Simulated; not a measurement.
# How long does ωB97X take for CH3CdFS?

CH3CdFS has 7 atoms, and is taken here with a charge of +1 and with spin multiplicity 2. A run at the ωB97X/def2-SVP level (92 basis functions) needed 6.0 s, on 4 threads of an Arm Neoverse V2. Every run below took under ten seconds.

Neighbour distances: Cd–S 2.31 Å, Cd–F 1.94 Å, C–S 1.82 Å, C–H 1.09 Å. Single points, computed with an electronic-structure code. Settings: unrestricted; core potential. Each run used 4 threads of an Arm Neoverse V2.
- wPBEh (def2-SVPD, 128 functions; density fitting; also forces): 2.9 s; energy −704.89680 hartree
- ωB97X (def2-SVP, 92 functions): 6.0 s; energy −705.12728 hartree

No cost ratio is given, since the runs differ in settings.

The ωB97X/def2-SVP run was launched with `dft run in.yaml --threads 4 --pin off --events-out ev --progress --plain --max-ram 10444MiB`.

Each time is the wall time of a single run on a shared host, where other jobs can slow it. The program was a development build of December 2026, and later builds may differ in speed. Unless noted, its times include a search for a lower state from other starts. Results belong to these settings; their convergence is not shown here.
